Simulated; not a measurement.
# La3HO5 at 6 levels of theory: results, times and hardware

La3HO5 has 9 atoms, and is taken here as neutral and with spin multiplicity 1. A run at the CCSD(T)/def2-SVP level (171 basis functions) took 2.7 min, on 4 threads of an Intel Xeon Platinum 8175M (Skylake), building on an earlier run. Every run below took under five minutes.

Neighbour distances: La–La 3.51 to 3.59 Å, La–O 2.12 to 2.44 Å, O–O 1.45 Å, La–H 2.25 Å. Single points, run with an electronic-structure code. Settings: no search from other starts; core potential; started from an earlier run. Each run used 4 threads of an Intel Xeon Platinum 8175M (Skylake).

| Method | Basis | Energy (hartree) | Correlation energy (hartree) | HOMO–LUMO gap (eV) | Dipole (D) | Wall time | Notes |
| --- | --- | --- | --- | --- | --- | --- | --- |
| PBE-D4 | def2-TZVP (281 functions) | −471.67081 | – | 1.73 | 7.39 | 8.0 s | also forces |
| r²SCAN-D4 | def2-TZVP (281 functions) | −471.84934 | – | 2.40 | – | 12 s |  |
| HF | def2-TZVP (281 functions) | −468.77936 | – | 7.45 | – | 7.0 s |  |
| HSE06-D4 | def2-TZVP (281 functions) | −471.54051 | – | 2.63 | – | 12 s |  |
| PBE0-D4 | def2-TZVP (281 functions) | −471.56078 | – | 3.35 | – | 9.0 s |  |
| CCSD(T) | def2-SVP (171 functions) | −469.87279 | −1.55317 | – | – | 2.7 min | 5 frozen orbitals |

No ratio to PBE-D4/def2-TZVP is drawn for the higher levels, since the runs differ in settings.

The CCSD(T)/def2-SVP run was launched with `dft run in.yaml --threads 4 --pin off --events-out ev --progress --plain --max-ram 4787MiB`.

Each time is the wall time of a single run on a shared host, where other jobs can slow it. The times of the program are those of a development build of December 2026. The results hold for the settings shown, and need not be converged.
